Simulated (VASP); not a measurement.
# W7GeS16: results and run times by method

The system is a supercell of composition W7GeS16. A run at the r²SCAN level (24 atoms, 4×4×2 k mesh) took 2.6 min in VASP, on one NVIDIA H100 GPU and 1 MPI rank on an AMD EPYC 7R13 (Zen 3). Every run below took under ten minutes.

Cell: 24 atoms, edges of 6.360, 6.360 and 12.500 Å, angles of 90°, 90° and 120°, 18.24 Å³ per atom. Single points with forces and stress, computed with VASP 6.6.1. Settings: a 4×4×2 k mesh; no spin polarisation.

| Method | Basis | Gap (eV) | Pressure (GPa) | Largest force (eV/Å) | Wall time | Hardware | Notes |
| --- | --- | --- | --- | --- | --- | --- | --- |
| PBE | PAW (Ge_d, S, W_sv), 410 eV | none | 4.3 | 0.013 | 6.7 min | 1 MPI rank, AMD EPYC (Zen 5) | also fields on a grid |
| r²SCAN | PAW (Ge_d, S, W_sv), 450 eV | none | 2.5 | 0.288 | 2.6 min | 1 × NVIDIA H100 + 1 MPI rank, AMD EPYC 7R13 (Zen 3) | also field gradients |

No ratio is drawn from the two times, since the runs differ in hardware and settings. The time of r²SCAN includes a first step with PBE, which took 57 s.

Each step of the r²SCAN run was launched with `mpirun -np 1 vasp_std > vasp.out`.

Each time is the wall time of a single run on a shared host, where other jobs can slow it. Other jobs may have used the GPU too. Results belong to these settings; their convergence is not shown here.
